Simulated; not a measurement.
# The cost of calculations on C2H3PSn

C2H3PSn (SMILES C#C[PH]#[SnH]) has 7 atoms, and is taken here as neutral and with spin multiplicity 1. A run at the r²SCAN-D4/def2-SVP level (87 basis functions) needed 2.4 s, on 1 thread of an Arm Neoverse V2.

Neighbour distances include: Sn–P 2.54 Å, C–P 1.77 Å, C–C 1.20 Å, Sn–H 1.82 Å. Single points, run with an electronic-structure code. Each run used 1 thread of an Arm Neoverse V2.

| Method | Basis | Energy (hartree) | Wall time | Notes |
| --- | --- | --- | --- | --- |
| r²SCAN-D4 | def2-SVP (87 functions) | −633.41589 | 2.4 s | no search from other starts; core potential |
| HF | STO-3G (49 functions) | −6376.64014 | 0.52 s |  |

No cost ratio is given, since the runs differ in settings.

The r²SCAN-D4/def2-SVP run was launched with `dft run input.yaml --threads 1 --pin off --max-ram 2610MiB --events-out events.jsonl --progress --plain --runs-dir runs`.

Times are wall-clock times, each measured once on a shared host, where other jobs can slow it. The times of the program are those of a development build of December 2026. Unless noted, its times include a search for a lower state from other starts. The results hold for the settings shown, and need not be converged.
